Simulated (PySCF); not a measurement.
# How long does PBE0 take for C6H14N2?

C6H14N2 (SMILES C=CN(C)N(C)CC) has 22 atoms, and is taken here as neutral and with spin multiplicity 1. An NMR calculation at the PBE0/pcSseg-1 level (206 basis functions) needed 31 s in PySCF, on 1 thread of an Arm Neoverse V2. Every run below took under a minute.

Neighbour distances: N–N 1.39 Å, C–N 1.38 to 1.45 Å, C–C 1.34 to 1.51 Å, C–H 1.09 to 1.11 Å. NMR calculations, run with PySCF 2.14.0 (with in-house routines). Settings: pcSseg-1 (206 functions); density fitting. Each run used 1 thread of an Arm Neoverse V2.
- PBE0 (continuum solvent, chloroform; also field gradients): 31 s; mean C shielding 124.8 ppm, mean H shielding 28.74 ppm, HOMO–LUMO gap 6.79 eV
- ωB97X-D: 36 s; mean C shielding 123.7 ppm, mean H shielding 28.90 ppm, HOMO–LUMO gap 10.39 eV

No cost ratio is given, since the runs differ in settings.

Times are wall-clock times, each measured once on a shared host, where other jobs can slow it. Results belong to these settings; their convergence is not shown here.
